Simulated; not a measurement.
CH2GeO at 3 levels of theory: results, times and hardware

CH2GeO (SMILES [CH2]=[Ge][O-]) has 5 atoms, and is taken here with a charge of −1 and with spin multiplicity 2. A run at the CCSD(T)/def2-SVPD level (97 basis functions) needed 65 s, on 2 threads of an Arm Neoverse N1.

Neighbour distances: Ge–O 1.74 Å, Ge–C 1.94 Å, C–H 1.11 Å. Single points, run with an electronic-structure code. Settings: unrestricted. Each run used 2 threads of an Arm Neoverse N1.

Method   Basis                        Energy (hartree)  Correlation energy (hartree)  Wall time  Notes
MP2      def2-TZVPPD (165 functions)  −2189.89550       −0.64894                      49 s       11 frozen orbitals
CCSD(T)  def2-SVPD (97 functions)     −2189.45543       −0.60748                      65 s       11 frozen orbitals

No cost ratio is given, since the runs differ in settings. ⟨S²⟩ of the unrestricted determinant reaches 1.04, against 0.75 for a pure spin state. The T1 diagnostic reaches 0.054, so coupled cluster is less dependable here than usual.

Another geometry was used too. Neighbour distances: Ge–O 1.65 Å, Ge–C 2.01 Å, C–H 1.11 Å. Single point, computed with an electronic-structure code. Settings: def2-SVPD (97 functions); unrestricted; no search from other starts. r²SCAN-D4 took 5.4 s on 2 threads of an Arm Neoverse N1. Result: energy −2191.09534 hartree.

The CCSD(T)/def2-SVPD run was launched with:
    dft run input.yaml --threads 2 --pin off --max-ram 4350MiB --events-out events.jsonl --progress --plain --runs-dir runs

Times are wall-clock times, each measured once on a shared host, where other jobs can slow it. The program was a development build of December 2026, and later builds may differ in speed. Unless noted, its times include a search for a lower state from other starts. Results belong to these settings; their convergence is not shown here.
